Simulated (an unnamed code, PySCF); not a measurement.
Timings for CH4O2S: r²SCAN and more

CH4O2S (SMILES CO[SH]=O) has 8 atoms, and is taken here as neutral and with spin multiplicity 1. A run at the MP2/pcseg-0 level (48 basis functions) finished in PySCF.

Neighbour distances: S–O 1.44 to 1.68 Å, C–O 1.41 Å, S–H 1.43 Å, C–H 1.09 Å. Single points, computed with the unnamed code. Each one ran with 2 threads of an Arm Neoverse V1.

Method     Basis                    Energy (hartree)  Wall time  Notes
r²SCAN-D4  def2-SVP (80 functions)  −588.66931        1.1 s      no search from other starts
HF         STO-3G (28 functions)    −580.36657        0.10 s

No cost ratio is given, since the runs differ in settings.

Another geometry was used too. Neighbour distances: S–O 1.64 to 1.93 Å, C–O 1.46 Å, S–H 1.44 Å, C–H 1.10 Å. The geometry need not be a minimum. Single point, run with PySCF 2.14.0. Settings: pcseg-0 (48 functions); sfX2C; density fitting with def2-universal-jkfit; MP2 (8 frozen orbitals). Result: energy −587.70854 hartree, correlation energy −0.43677 hartree.

The MP2/pcseg-0 run was launched with:
    OMP_NUM_THREADS=1 python job.py

Times are wall-clock times, each measured once on a host shared with other jobs, which makes it rough. The times of the unnamed code are those of a development build of December 2026. Unless noted, its times include a search for a lower state from other starts. The results hold for the settings shown, and need not be converged.
